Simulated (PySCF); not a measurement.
C4HBF2 at 5 levels of theory: results, times and hardware

C4HBF2 (SMILES C#CC#CB(F)F) has 8 atoms, and is taken here as neutral and with spin multiplicity 1. An NMR calculation at the B3LYP/pcSseg-2 level (266 basis functions) finished in 22 s in PySCF, on 1 thread of an Arm Neoverse V2. Every run below took under a minute.

Neighbour distances: B–F 1.32 Å, C–C 1.22 to 1.37 Å, B–C 1.52 Å, C–H 1.08 Å. NMR calculations, computed with PySCF 2.14.0 (with in-house routines). Settings: pcSseg-2 (266 functions); density fitting. Each run used 1 thread of an Arm Neoverse V2.

Method   Mean C shielding (ppm)  Mean H shielding (ppm)  HOMO–LUMO gap (eV)  Wall time
KT3      111.8                   29.42                   3.81                30 s
OPBE     107.7                   29.45                   3.85                30 s
B3LYP    100.3                   29.50                   5.29                22 s
LC-ωPBE  101.8                   29.36                   10.49               37 s
PBE0     103.1                   29.34                   5.71                22 s

On like hardware and at like settings, PBE0 took about 0.74 times as long as KT3. A ratio under one can come from fewer iterations or a quieter host.

Each time is the wall time of a single run on a host shared with other jobs, which makes it rough. The results hold for the settings shown, and need not be converged.
